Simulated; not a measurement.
# The cost of calculations on Hf35

The system is a supercell of composition Hf35. A run at the r²SCAN level (35 atoms, 2×2×2 k mesh) took 7.8 s, on one NVIDIA H100 GPU and 2 threads of an AMD EPYC 7R13 (Zen 3). Every run below took under a minute.

Cell: 35 atoms, edges of 9.617, 9.617 and 10.122 Å, angles of 90°, 90° and 120°, 23.16 Å³ per atom. Single points with forces, run with an electronic-structure code. Settings: a 2×2×2 k mesh; no spin polarisation. Each run used one NVIDIA H100 GPU and 2 threads of an AMD EPYC 7R13 (Zen 3).
- LDA (plane waves to 420 eV with PAW (an earlier set)): 20 s; no gap, largest force 0.144 eV/Å
- PBEsol (plane waves to 420 eV with PAW (an earlier set)): 8.1 s; no gap, largest force 0.084 eV/Å
- r²SCAN (plane waves to 500 eV with PAW (an earlier set)): 7.8 s; no gap, largest force 0.115 eV/Å

No ratio to LDA is drawn for r²SCAN, since the runs differ in settings.

Each time is the wall time of a single run on a host shared with other jobs, which makes it rough. Other jobs may have used the GPU too. The program was a development build of December 2026, and later builds may differ in speed. The results hold for the settings shown, and need not be converged.
